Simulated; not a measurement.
# The cost of calculations on CH3BrSi2

CH3BrSi2 (SMILES C=[Si]([SiH])Br) has 7 atoms, and is taken here as neutral and with spin multiplicity 1. A run at the r²SCAN-D4/def2-SVP level (97 basis functions) needed 7.5 s, on 1 thread of an AMD EPYC (Zen 3). Every run below took under ten seconds.

Neighbour distances include: Si–Br 2.36 Å, Si–Si 2.26 Å, Si–C 1.77 Å, Si–H 1.51 Å. Single points, run with an electronic-structure code. Each run used 1 thread of an AMD EPYC (Zen 3).

| Method | Basis | Energy (hartree) | HOMO–LUMO gap (eV) | Wall time | Notes |
| --- | --- | --- | --- | --- | --- |
| r²SCAN-D4 | def2-SVP (97 functions) | −3192.36690 | 1.35 | 7.5 s | no search from other starts |
| HF | STO-3G (44 functions) | −3154.89858 | – | 0.81 s |  |

No ratio is drawn from the two times, since the runs differ in settings.

The r²SCAN-D4/def2-SVP run was launched with `dft run input.yaml --threads 1 --pin off --max-ram 2610MiB --events-out events.jsonl --progress --plain --runs-dir runs`.

Each time is the wall time of a single run on a shared host, where other jobs can slow it. The times of the program are those of a development build of December 2026. Unless noted, its times include a search for a lower state from other starts. Results belong to these settings; their convergence is not shown here.
